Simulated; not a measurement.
# How long does HSE06 take for MnSi32C32?

The system is a supercell of composition MnSi32C32 with a charge of +4 per cell. A run at the HSE06 level (65 atoms, 1×1×1 shifted k mesh) took 50 s, on one NVIDIA GB200 GPU and 8 threads of an Arm Neoverse V2.

Cell: 65 atoms, edges of 8.714 Å, angles of 90°, 10.18 Å³ per atom. Single point with forces, populations and analysis of states, computed with an electronic-structure code. Settings: plane waves to 420 eV with PAW; a 1×1×1 shifted k mesh; spin-polarised; symmetry off; total moment held. HSE06 took 50 s on one NVIDIA GB200 GPU and 8 threads of an Arm Neoverse V2. Result: largest force 0.763 eV/Å.

At one k point in this cell, the results of HSE06 may be off. The forces show that the atoms are well away from equilibrium.

Starting cell: 65 atoms, edges of 8.714 Å, angles of 90°, 10.18 Å³ per atom. Its atoms' positions may differ from those above. Relaxation of the atoms, computed with an electronic-structure code. Further output: populations. Settings: plane waves to 420 eV with PAW; a 1×1×1 shifted k mesh; spin-polarised; symmetry off. PBEsol took 76 s on 7 threads of an Arm Neoverse V2. Result: gap 0.47 eV, net moment 3.00 μB.

The HSE06 run was launched with `dft run in.yaml --threads 8 --pin off --max-ram 118750MiB --runs-dir r --events-out ev --progress --plain --backend cuda --devices 0, --max-vram 170GiB`.

Times are wall-clock times, each measured once on a host shared with other jobs, which makes it rough. Other jobs may have used the GPU too. The times of the program are those of a development build of December 2026. With spin, its times can include a search for a lower state. Gaps lie between the cell's highest filled and lowest empty level on the k mesh. The 1×1×1 mesh is coarse, and a denser one would cost more. The results hold for the settings shown, and need not be converged.
